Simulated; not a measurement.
The cost of calculations on C2H6OSiZn

C2H6OSiZn (SMILES O[SiH]1C[CH2][Zn]1) has 11 atoms, and is taken here as neutral and with spin multiplicity 1. A run at the CCSD(T)/def2-TZVPP level (283 basis functions) finished in 4.3 min, on 4 threads of an AMD EPYC 7B13 (Zen 3). Every run below took under five minutes.

Neighbour distances include: Zn–Si 2.39 Å, Zn–C 2.04 Å, Si–O 1.66 Å, Si–C 1.96 Å. Single points, run with an electronic-structure code. Hardware for each run: 4 threads of an AMD EPYC 7B13 (Zen 3).

Method     Basis                       Energy (hartree)  Correlation energy (hartree)  HOMO–LUMO gap (eV)  Dipole (D)  Wall time  Notes
LDA        def2-TZVPP (283 functions)  −2218.67056       –                             2.58                –           1.8 s
BLYP-D4    def2-TZVPP (283 functions)  −2224.04858       –                             2.52                –           2.8 s
B97M-V     def2-TZVPP (283 functions)  −2223.55046       –                             2.76                –           10 s
r²SCAN-D4  def2-TZVPP (283 functions)  −2223.87732       –                             2.90                0.65        6.0 s      also forces
BHLYP-D4   def2-TZVPP (283 functions)  −2223.87361       –                             5.73                –           4.9 s
HSE06-D4   def2-TZVPP (283 functions)  −2223.44224       –                             3.49                –           5.5 s
PBE0-D4    def2-TZVPP (283 functions)  −2223.45896       –                             4.23                –           4.2 s
PBE-QIDH   def2-TZVPP (283 functions)  −2223.09416       –                             –                   –           8.5 s      17 frozen orbitals
MP2        def2-QZVPP (521 functions)  −2222.23518       −1.30759                      –                   –           30 s       17 frozen orbitals
RPA@PBE    def2-TZVPP (283 functions)  −2222.59007       −1.80622                      –                   –           6.5 s      17 frozen orbitals
CCSD(T)    def2-TZVPP (283 functions)  −2222.12301       −1.25267                      –                   –           4.3 min    17 frozen orbitals

On like hardware and at like settings, PBE-QIDH/def2-TZVPP took about 4.8 times as long as LDA/def2-TZVPP, RPA@PBE/def2-TZVPP about 3.7 times and CCSD(T)/def2-TZVPP about 150 times. No ratio to LDA/def2-TZVPP is drawn for r²SCAN-D4/def2-TZVPP or MP2/def2-QZVPP, since the runs differ in settings.

The CCSD(T)/def2-TZVPP run was launched with:
    dft run in.yaml --threads 4 --pin off --events-out ev --progress --plain --max-ram 10444MiB

Each time is the wall time of a single run on a host shared with other jobs, which makes it rough. The program was a development build of December 2026, and later builds may differ in speed. Unless noted, its times include a search for a lower state from other starts. Results belong to these settings; their convergence is not shown here.
